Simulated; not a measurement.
# What PBE and PBE0 cost for C2H6ClFOSi

C2H6ClFOSi (SMILES C[Si](F)(Cl)CO) has 12 atoms, and is taken here as neutral and with spin multiplicity 1. A geometry optimisation at the PBE0/cc-pVDZ level (122 basis functions) finished in 63 s, on 2 threads of an Arm Neoverse V1. Every run below took under five minutes.

Neighbour distances at the start include: Si–Cl 2.12 Å, Si–F 1.62 Å, Si–C 1.85 to 1.87 Å, C–O 1.43 Å. Geometry optimisations, run with an electronic-structure code.
- PBE-D4 (def2-SVP, 122 functions): 24 s on 2 threads of an Intel Xeon Platinum 8259CL (Cascade Lake); energy −1003.65913 hartree, dipole 0.90 D
- PBE0 (cc-pVDZ, 122 functions): 63 s on 2 threads of an Arm Neoverse V1; energy −1004.17054 hartree, dipole 1.27 D

No ratio is drawn from the two times, since the runs differ in hardware and settings.

The PBE0/cc-pVDZ run was launched with `dft run input.yaml --threads 2 --pin off --max-ram 3072MiB --backend cpu --events-out ev --progress --plain --runs-dir out`.

Times are wall-clock times, each measured once on a shared host, where other jobs can slow it. The program was a development build of December 2026, and later builds may differ in speed. Unless noted, its times include a search for a lower state from other starts. The results hold for the settings shown, and need not be converged.
